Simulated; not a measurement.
# CH4AgS: results and run times by method

CH4AgS has 7 atoms, and is taken here with a charge of +1 and with spin multiplicity 1. A geometry optimisation at the PBE0-D4/def2-TZVP level (132 basis functions) finished in 22 s, on 4 threads of an Arm Neoverse V2. Every run below took under a minute.

Neighbour distances at the start: C–S 1.78 Å, Ag–H 1.95 Å, S–H 1.37 Å, C–H 1.11 to 1.19 Å. Geometry optimisation, computed with an electronic-structure code. Settings: def2-TZVP (132 functions); core potential. PBE0-D4 took 22 s on 4 threads of an Arm Neoverse V2. Result: energy −585.24350 hartree.

Neighbour distances at the start: C–S 1.78 Å, Ag–H 1.95 Å, S–H 1.34 Å, C–H 1.09 to 1.20 Å. Geometry optimisation, run with an electronic-structure code. Settings: def2-SVP (83 functions); core potential. PBE-D4 took 4.2 s on 4 threads of an Arm Neoverse V2. Result: energy −584.99861 hartree.

The PBE0-D4/def2-TZVP run was launched with `dft run in.yaml --threads 4 --pin off --events-out ev --progress --plain --max-ram 9574MiB`.

Each time is the wall time of a single run on a shared host, where other jobs can slow it. The program was a development build of December 2026, and later builds may differ in speed. Unless noted, its times include a search for a lower state from other starts. Results belong to these settings; their convergence is not shown here.
